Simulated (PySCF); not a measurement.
# What KT3 and PBE0 cost for C6H5ClO

C6H5ClO (SMILES Oc1ccccc1Cl) has 13 atoms, and is taken here as neutral and with spin multiplicity 1. An NMR calculation at the PBE0/pcSseg-2 level (365 basis functions) took 42 s in PySCF, on 1 thread of an AMD EPYC 9R45 (Zen 5). Every run below took under a minute.

Neighbour distances include: C–Cl 1.73 Å, C–O 1.34 Å, C–C 1.38 to 1.39 Å, O–H 0.97 Å. NMR calculations, run with PySCF 2.14.0 (with in-house routines). Settings: pcSseg-2 (365 functions); density fitting. Hardware for each run: 1 thread of an AMD EPYC 9R45 (Zen 5).
- KT3: 58 s; mean C shielding 56.9 ppm, mean H shielding 24.82 ppm, HOMO–LUMO gap 4.32 eV
- B97-2: 37 s; mean C shielding 50.7 ppm, mean H shielding 24.63 ppm, HOMO–LUMO gap 5.89 eV
- PBE0 (also field gradients): 42 s; mean C shielding 48.6 ppm, mean H shielding 24.46 ppm, HOMO–LUMO gap 6.16 eV
- ωB97X-D: 51 s; mean C shielding 47.1 ppm, mean H shielding 24.56 ppm, HOMO–LUMO gap 9.63 eV

With matching settings and hardware, ωB97X-D took about 0.88 times as long as KT3. A ratio under one can come from fewer iterations or a quieter host. No ratio to KT3 is drawn for PBE0, since the runs differ in settings.

Each time is the wall time of a single run on a host shared with other jobs, which makes it rough. Results belong to these settings; their convergence is not shown here.
